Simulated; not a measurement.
# BSiH5O4: results and run times by method

BSiH5O4 (SMILES O[SiH2]OB(O)O) has 11 atoms, and is taken here as neutral and with spin multiplicity 3, which need not be its ground state. A run at the PBE0/def2-SVPD level (176 basis functions) needed 56 s, on 2 threads of an Arm Neoverse V1.

Neighbour distances: Si–O 1.65 to 1.68 Å, B–O 1.36 to 1.37 Å, Si–H 1.48 to 1.49 Å, O–H 0.96 to 0.97 Å. Single point, run with an electronic-structure code. Settings: def2-SVPD (176 functions); unrestricted. PBE0 took 56 s on 2 threads of an Arm Neoverse V1. Result: energy −617.44393 hartree.

Another geometry was used too. Neighbour distances: Si–O 1.62 to 1.64 Å, B–O 1.34 to 1.37 Å, Si–H 1.46 Å, O–H 0.96 Å. Single point, computed with an electronic-structure code. Settings: def2-SVP (113 functions); unrestricted; no search from other starts. r²SCAN-D4 took 6.6 s on 2 threads of an Arm Neoverse V1. Result: energy −617.69367 hartree.

The PBE0/def2-SVPD run was launched with `dft run input.yaml --threads 2 --pin off --max-ram 5220MiB --events-out events.jsonl --progress --plain --runs-dir runs`.

Each time is the wall time of a single run on a host shared with other jobs, which makes it rough. The times of the program are those of a development build of December 2026. Unless noted, its times include a search for a lower state from other starts. Results belong to these settings; their convergence is not shown here.
